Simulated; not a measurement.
# CH3S2: results and run times by method

CH3S2 has 6 atoms, and is taken here with a charge of +1 and with spin multiplicity 3, which need not be its ground state. A run at the MP2/def2-QZVPP level (276 basis functions) finished in 26 s, on 4 threads of an Intel Xeon at 2.5 GHz (Skylake/Cascade Lake).

Neighbour distances: S–S 1.94 Å, C–S 1.82 Å, C–H 1.09 Å. Single points, run with an electronic-structure code. Settings: unrestricted. Hardware for each run: 4 threads of an Intel Xeon at 2.5 GHz (Skylake/Cascade Lake).

| Method | Basis | Energy (hartree) | Correlation energy (hartree) | Wall time | Notes |
| --- | --- | --- | --- | --- | --- |
| LDA | def2-TZVPP | −832.86726 | – | 1.7 s |  |
| PBE-D4 | def2-TZVPP | −835.60549 | – | 2.5 s |  |
| r²SCAN-D4 | def2-TZVPP | −835.91775 | – | 3.9 s |  |
| B3LYP-D4 | def2-TZVPP | −836.03558 | – | 3.6 s |  |
| PBE0-D4 | def2-SVP (65 functions) | −835.33796 | – | 1.9 s |  |
| ωB97M-V | def2-TZVPP | −835.91914 | – | 8.6 s |  |
| B2PLYP | def2-TZVPP | −835.69997 | – | 6.6 s | 11 frozen orbitals |
| MP2 | def2-QZVPP (276 functions) | −834.94490 | −0.50805 | 26 s | 11 frozen orbitals |
| CCSD(T) | def2-TZVPP | −834.95386 | −0.54193 | 49 s | 11 frozen orbitals |

No ratio to PBE-D4/def2-TZVPP is drawn for the higher levels, because of different settings or searches for a lower state.

The MP2/def2-QZVPP run was launched with `dft run input.yaml --threads 4 --pin off --max-ram 10240MiB --backend cpu --events-out ev --progress --plain --runs-dir out`.

Times are wall-clock times, each measured once on a host shared with other jobs, which makes it rough. The program was a development build of December 2026, and later builds may differ in speed. Unless noted, its times include a search for a lower state from other starts. Results belong to these settings; their convergence is not shown here.
